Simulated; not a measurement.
# What PBE and r²SCAN cost for IrGa

The system is a crystal of composition IrGa. A relaxation of cell and atoms at the r²SCAN level (2 atoms, 6×6×6 k mesh) needed 20 s, on 1 thread of an Arm Neoverse V2. Every run below took under a minute.

Starting cell: 2 atoms, space group R-3m, edges of 4.550 Å, angles of 34.3°, 13.36 Å³ per atom. Relaxations of cell and atoms, run with an electronic-structure code. Settings: a 6×6×6 k mesh; no spin polarisation.

| Method | Basis | Relaxed volume (Å³/atom) | Gap (eV) | Wall time | Hardware |
| --- | --- | --- | --- | --- | --- |
| PBE | PAW, 420 eV | 14.79 | none | 12 s | 1 thread, Arm Neoverse V1 |
| r²SCAN | PAW, 500 eV | 14.37 | none | 20 s | 1 thread, Arm Neoverse V2 |

No cost ratio is given, since the runs differ in hardware and settings.

The r²SCAN run was launched with `dft run input.yaml --threads 1 --pin off --max-ram 3072MiB --backend cpu --events-out ev --progress --plain --runs-dir out`.

Each time is the wall time of a single run on a host shared with other jobs, which makes it rough. The times of the program are those of a development build of December 2026. The 6×6×6 mesh is coarse, and a denser one would cost more. The results hold for the settings shown, and need not be converged.
